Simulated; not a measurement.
# CHBrOS: results and run times by method

CHBrOS (SMILES Br.O=C=S) has 5 atoms, and is taken here as neutral and with spin multiplicity 1. A run at the CCSD(T)/def2-TZVPPD level (202 basis functions) needed 72 s, on 4 threads of an Arm Neoverse V1. Every run below took under five minutes.

Neighbour distances: C–S 1.55 Å, C–O 1.16 Å, Br–H 1.42 Å. No bond of normal length joins HBr and COS, which come within 2.27 Å. Single points, computed with an electronic-structure code. Hardware for each run: 4 threads of an Arm Neoverse V1.

| Method | Basis | Energy (hartree) | Correlation energy (hartree) | HOMO–LUMO gap (eV) | Wall time | Notes |
| --- | --- | --- | --- | --- | --- | --- |
| BLYP-D4 | def2-TZVPPD (202 functions) | −3086.38701 | – | – | 1.8 s |  |
| PBE-D4 | def2-TZVPPD (202 functions) | −3085.69277 | – | – | 1.5 s |  |
| B97M-V | def2-TZVPPD (202 functions) | −3085.78091 | – | – | 6.0 s |  |
| r²SCAN-D4 | def2-TZVPPD (202 functions) | −3086.26680 | – | – | 3.3 s |  |
| HF | STO-3G (38 functions) | −3049.63286 | – | – | 0.15 s |  |
| B3LYP-D4 | def2-TZVPPD (202 functions) | −3086.41694 | – | – | 2.4 s |  |
| HSE06-D4 | def2-TZVPPD (202 functions) | −3085.79421 | – | – | 2.5 s |  |
| PBE0-D4 | def2-TZVPPD (202 functions) | −3085.80225 | – | 7.28 | 2.5 s |  |
| B2PLYP | def2-TZVPPD (202 functions) | −3085.78186 | – | – | 3.9 s | 16 frozen orbitals |
| MP2 | def2-QZVPPD (339 functions) | −3084.60370 | −1.19596 | – | 10 s | 16 frozen orbitals |
| CCSD(T) | def2-TZVPPD (202 functions) | −3084.23543 | −0.89192 | – | 72 s | 16 frozen orbitals |

With matching settings and hardware, PBE0-D4/def2-TZVPPD took about 1.6 times as long as PBE-D4/def2-TZVPPD, B2PLYP/def2-TZVPPD about 2.6 times and CCSD(T)/def2-TZVPPD about 48 times. No ratio to PBE-D4/def2-TZVPPD is drawn for MP2/def2-QZVPPD, since the runs differ in settings.

The CCSD(T)/def2-TZVPPD run was launched with `dft run in.yaml --threads 4 --pin off --events-out ev --progress --plain --max-ram 9574MiB`.

Each time is the wall time of a single run on a shared host, where other jobs can slow it. The times of the program are those of a development build of December 2026. Unless noted, its times include a search for a lower state from other starts. The results hold for the settings shown, and need not be converged.
